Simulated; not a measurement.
# How long does r²SCAN take for FeRh2Al?

The system is a crystal of composition FeRh2Al. A relaxation of cell and atoms at the r²SCAN level (4 atoms, 14×14×14 k mesh) finished in 6.1 min, on 1 thread of an Arm Neoverse V1.

Starting cell: 4 atoms, space group Fm-3m, edges of 4.248 Å, angles of 60°, 13.55 Å³ per atom. Relaxations of cell and atoms, run with an electronic-structure code. Further output: populations. Settings: a 14×14×14 k mesh; spin-polarised. Each one ran with 1 thread of an Arm Neoverse V1.

| Method | Basis | Relaxed volume (Å³/atom) | Gap (eV) | Net moment (μB) | Wall time |
| --- | --- | --- | --- | --- | --- |
| PBE | PAW, 420 eV | 13.56 | none | 4.29 | 88 s |
| r²SCAN | PAW, 500 eV | 13.33 | none | 4.53 | 6.1 min |

No cost ratio is given, since the runs differ in settings.

The r²SCAN run was launched with `dft run input.yaml --threads 1 --pin off --max-ram 2560MiB --backend cpu --events-out ev --progress --plain --runs-dir out`.

Times are wall-clock times, each measured once on a host shared with other jobs, which makes it rough. The program was a development build of December 2026, and later builds may differ in speed. With spin, its times can include a search for a lower state. Some runs may not have reached the lowest state. Results belong to these settings; their convergence is not shown here.
